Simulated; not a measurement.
# The cost of calculations on Ge2NH6F

Ge2NH6F has 10 atoms, and is taken here with a charge of +1 and with spin multiplicity 2. A run at the CCSD(T)/def2-TZVPP level (242 basis functions) finished in 9.0 s, on one NVIDIA H100 GPU and 2 threads of an AMD EPYC 7R13 (Zen 3). Every run below took under a minute.

Neighbour distances: Ge–F 1.75 Å, Ge–N 1.81 to 1.84 Å, Ge–H 1.53 to 1.54 Å, N–H 1.01 Å. Single points, computed with an electronic-structure code. Settings: unrestricted.

| Method | Basis | Energy (hartree) | Correlation energy (hartree) | Wall time | Hardware | Notes |
| --- | --- | --- | --- | --- | --- | --- |
| PBE-D4 | def2-TZVPP (242 functions) | −4311.18253 | – | 15 s | 2 threads, AMD EPYC 7R13 (Zen 3) |  |
| r²SCAN-D4 | def2-TZVPP (242 functions) | −4311.89104 | – | 23 s | 2 threads, AMD EPYC 7R13 (Zen 3) |  |
| B3LYP-D4 | def2-TZVPP (242 functions) | −4312.08337 | – | 15 s | 2 threads, AMD EPYC 7R13 (Zen 3) |  |
| PBE0-D4 | def2-TZVPP (242 functions) | −4311.29268 | – | 17 s | 2 threads, AMD EPYC 7R13 (Zen 3) |  |
| ωB97M-V | def2-TZVPP (242 functions) | −4311.67774 | – | 31 s | 2 threads, AMD EPYC 7R13 (Zen 3) |  |
| B2PLYP | def2-TZVPP (242 functions) | −4311.13661 | – | 28 s | 2 threads, AMD EPYC 7R13 (Zen 3) | 20 frozen orbitals |
| MP2 | def2-QZVPP (472 functions) | −4309.51401 | −1.49204 | 6.0 s | 1 × NVIDIA H100 + 2 threads, AMD EPYC 7R13 (Zen 3) | 20 frozen orbitals |
| CCSD(T) | def2-TZVPP (242 functions) | −4308.92344 | −0.99477 | 9.0 s | 1 × NVIDIA H100 + 2 threads, AMD EPYC 7R13 (Zen 3) | 20 frozen orbitals |

No ratio to PBE-D4/def2-TZVPP is drawn for the higher levels, because of different hardware or settings or searches for a lower state.

The CCSD(T)/def2-TZVPP run was launched with `dft run in.yaml --threads 2 --pin off --events-out ev --progress --plain --max-ram 22528MiB --backend cuda --devices 0, --max-vram 18GiB`.

Each time is the wall time of a single run on a host shared with other jobs, which makes it rough. Other jobs may have used the GPU too. The times of the program are those of a development build of December 2026. Unless noted, its times include a search for a lower state from other starts. Results belong to these settings; their convergence is not shown here.
